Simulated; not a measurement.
# Timings for C4H5FO4: HF and r²SCAN

C4H5FO4 (SMILES O=COC1OCOC1F) has 14 atoms, and is taken here as neutral and with spin multiplicity 1. A run at the r²SCAN-D4/def2-SVP level (151 basis functions) needed 2.4 s, on 4 threads of an Arm Neoverse V1.

Neighbour distances: C–F 1.37 Å, C–O 1.19 to 1.42 Å, C–C 1.57 Å, C–H 1.09 to 1.10 Å. Single points, computed with an electronic-structure code. Each one ran with 4 threads of an Arm Neoverse V1.
- r²SCAN-D4 (def2-SVP, 151 functions; no search from other starts): 2.4 s; energy −555.46319 hartree
- HF (STO-3G, 50 functions): 0.24 s; energy −545.94286 hartree

No ratio is drawn from the two times, since the runs differ in settings.

The r²SCAN-D4/def2-SVP run was launched with `dft run input.yaml --threads 4 --pin off --max-ram 7830MiB --events-out events.jsonl --progress --plain --runs-dir runs`.

Times are wall-clock times, each measured once on a shared host, where other jobs can slow it. The times of the program are those of a development build of December 2026. Unless noted, its times include a search for a lower state from other starts. Results belong to these settings; their convergence is not shown here.
